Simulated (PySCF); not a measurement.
# What revPBE and PBE0 cost for C3H6BP

C3H6BP (SMILES CC#CBP) has 11 atoms, and is taken here as neutral and with spin multiplicity 1. An NMR calculation at the PBE0/def2-TZVP level (197 basis functions) took 14 s in PySCF, on 1 thread of an AMD EPYC 9R14 (Zen 4). Every run below took under a minute.

Neighbour distances include: B–P 1.88 Å, C–C 1.21 to 1.44 Å, B–C 1.49 Å, P–H 1.38 Å. NMR calculations with field gradients, computed with PySCF 2.14.0 (with in-house routines). Settings: density fitting.

| Method | Basis | Mean C shielding (ppm) | Mean H shielding (ppm) | HOMO–LUMO gap (eV) | Wall time | Hardware | Notes |
| --- | --- | --- | --- | --- | --- | --- | --- |
| revPBE | def2-SVP (104 functions) | 109.0 | 28.32 | 3.22 | 14 s | 1 thread, Arm Neoverse N1 | continuum solvent, benzene; also a triplet excitation |
| PBE0 | def2-TZVP (197 functions) | 101.7 | 28.36 | 5.10 | 14 s | 1 thread, AMD EPYC 9R14 (Zen 4) |  |

No ratio is drawn from the two times, since the runs differ in hardware and settings.

Each time is the wall time of a single run on a host shared with other jobs, which makes it rough. The results hold for the settings shown, and need not be converged.
